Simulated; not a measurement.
# Timings for SnSi2H6: r²SCAN and PBE0

SnSi2H6 (SMILES [SiH2]1[SiH2][SnH2]1) has 9 atoms, and is taken here as neutral and with spin multiplicity 3, which need not be its ground state. A run at the PBE0/def2-TZVPP level (218 basis functions) took 57 s, on 2 threads of an AMD EPYC 7B13 (Zen 3).

Neighbour distances: Sn–Si 2.56 Å, Si–Si 2.34 Å, Sn–H 1.70 Å, Si–H 1.49 Å. Single points with forces, computed with an electronic-structure code. Settings: unrestricted; core potential. Each run used 2 threads of an AMD EPYC 7B13 (Zen 3).

| Method | Basis | Energy (hartree) | Dipole (D) | Wall time | Notes |
| --- | --- | --- | --- | --- | --- |
| r²SCAN | def2-TZVP (160 functions) | −797.84521 | 0.80 | 69 s | scalar-relativistic |
| PBE0 | def2-TZVPP (218 functions) | −796.48795 | 0.81 | 57 s |  |

No ratio is drawn from the two times, since the runs differ in settings.

The PBE0/def2-TZVPP run was launched with `dft run in.yaml --threads 2 --pin off --events-out ev --progress --plain --max-ram 4352MiB`.

Times are wall-clock times, each measured once on a shared host, where other jobs can slow it. The program was a development build of December 2026, and later builds may differ in speed. Unless noted, its times include a search for a lower state from other starts. Results belong to these settings; their convergence is not shown here.
